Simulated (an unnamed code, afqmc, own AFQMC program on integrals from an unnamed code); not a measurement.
# GaBGeH: results and run times by method

GaBGeH has 4 atoms, and is taken here as neutral and with spin multiplicity 2. A run at the CCSDT(Q)/cc-pVDZ level (73 basis functions) finished in 2.9 min in the unnamed code, on 1 thread of an Intel Xeon at 2.6 GHz.

Neighbour distances: Ga–Ge 2.45 Å, B–Ge 1.90 Å, Ga–B 2.27 Å, B–H 1.19 Å. Single points, run with the unnamed code.

| Method | Basis | Energy (hartree) | Correlation energy (hartree) | Wall time | Hardware | Notes |
| --- | --- | --- | --- | --- | --- | --- |
| PBE | cc-pVDZ (73 functions) | −4026.53361 | – | 14 s | 1 thread, Intel Xeon at 2.6 GHz | unrestricted |
| revPBE | cc-pVDZ (73 functions) | −4026.87747 | – | 14 s | 1 thread, Intel Xeon at 2.6 GHz | unrestricted |
| r²SCAN | cc-pVDZ (73 functions) | −4027.13309 | – | 39 s | 1 thread, Intel Xeon at 2.6 GHz | unrestricted |
| HF | cc-pVDZ (73 functions) | −4023.74083 | – | 14 s | 1 thread, Intel Xeon at 2.6 GHz | unrestricted |
| B3LYP | cc-pVDZ (73 functions) | −4027.27557 | – | 6.5 s | 1 thread, Intel Xeon at 2.6 GHz | unrestricted |
| PBE0 | cc-pVDZ (73 functions) | −4026.62499 | – | 7.0 s | 1 thread, Intel Xeon at 2.6 GHz | unrestricted |
| ωB97M-V | cc-pVDZ (73 functions) | −4026.94323 | – | 23 s | 1 thread, Intel Xeon at 2.6 GHz | unrestricted |
| B2PLYP | cc-pVDZ (73 functions) | −4026.31080 | – | 10 s | 1 thread, Intel Xeon at 2.6 GHz | 29 frozen orbitals; unrestricted |
| MP2 | def2-TZVPP (141 functions) | −4024.05783 | −0.24730 | 1.9 min | 1 thread, Arm Neoverse V1 | 29 frozen orbitals; unrestricted |
| RPA@PBE | cc-pVDZ (73 functions) | −4024.08502 | −0.38625 | 21 s | 1 thread, Intel Xeon at 2.6 GHz | 29 frozen orbitals; unrestricted |
| SC-NEVPT2(9,9) | cc-pVDZ (73 functions) | −4023.95422 | – | 22 s | 1 thread, Intel Xeon at 2.6 GHz | frozen core; restricted open-shell |
| CCSD(T) | cc-pVDZ (73 functions) | −4023.99329 | −0.25246 | 95 s | 1 thread, Intel Xeon at 2.6 GHz | 29 frozen orbitals; unrestricted |
| CCSDT(Q) | cc-pVDZ (73 functions) | −4023.99626 | −0.25542 | 2.9 min | 1 thread, Intel Xeon at 2.6 GHz | 29 frozen orbitals; unrestricted |

No ratio to PBE/cc-pVDZ is drawn for the higher levels, because of different hardware or settings or searches for a lower state. CCSDT(Q)/cc-pVDZ lies 2.97 millihartree below CCSD(T)/cc-pVDZ.

The geometry is the same as above. Single point, run with afqmc (an in-house AFQMC program). Settings: cc-pVDZ (73 functions); restricted open-shell; 11 correlated electrons; integrals made beforehand. AFQMC/HF (phaseless, with the HF trial state; statistical error 2.12 millihartree) result: energy −4023.99245 hartree.

The CCSDT(Q)/cc-pVDZ run was launched with `dft run in.yaml --threads 1 --pin off --events-out ev --progress --plain --max-ram 2393MiB`.

Each time is the wall time of a single run on a host shared with other jobs, which makes it rough. The times of the unnamed code are those of a development build of December 2026. Unless noted, its times include a search for a lower state from other starts. The results hold for the settings shown, and need not be converged.
